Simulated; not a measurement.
# What PBE and r²SCAN cost for PdCl2

The system is a crystal of composition PdCl2. A run at the r²SCAN level (9 atoms, 8×8×8 k mesh) finished in 4.0 min, on 1 thread of an Intel Xeon Platinum 8259CL (Cascade Lake). Every run below took under five minutes.

Cell: 9 atoms, space group Fm-3m, edges of 6.828 Å, angles of 60°, 25.01 Å³ per atom. Single points with forces, stress, bands on a path, DOS, Bader charges, populations and fields on a grid, computed with an electronic-structure code. Settings: an 8×8×8 k mesh. Each run used 1 thread of an Intel Xeon Platinum 8259CL (Cascade Lake).
- LDA (plane waves to 420 eV with PAW; spin-polarised): 4.8 min; no gap, pressure −5.3 GPa, net moment 1.25 μB
- PBE (plane waves to 420 eV with PAW; spin-polarised; started from an earlier run): 4.2 min; no gap, pressure 0.0 GPa, net moment 1.20 μB
- r²SCAN (plane waves to 500 eV with PAW; no spin polarisation): 4.0 min; no gap, pressure −1.5 GPa

No ratio to PBE is drawn for r²SCAN, since the runs differ in settings.

The r²SCAN run was launched with `dft run input.yaml --threads 1 --pin off --max-ram 2560MiB --backend cpu --events-out ev --progress --plain --runs-dir out`.

Times are wall-clock times, each measured once on a host shared with other jobs, which makes it rough. The times of the program are those of a development build of December 2026. With spin, its times can include a search for a lower state. Results belong to these settings; their convergence is not shown here.
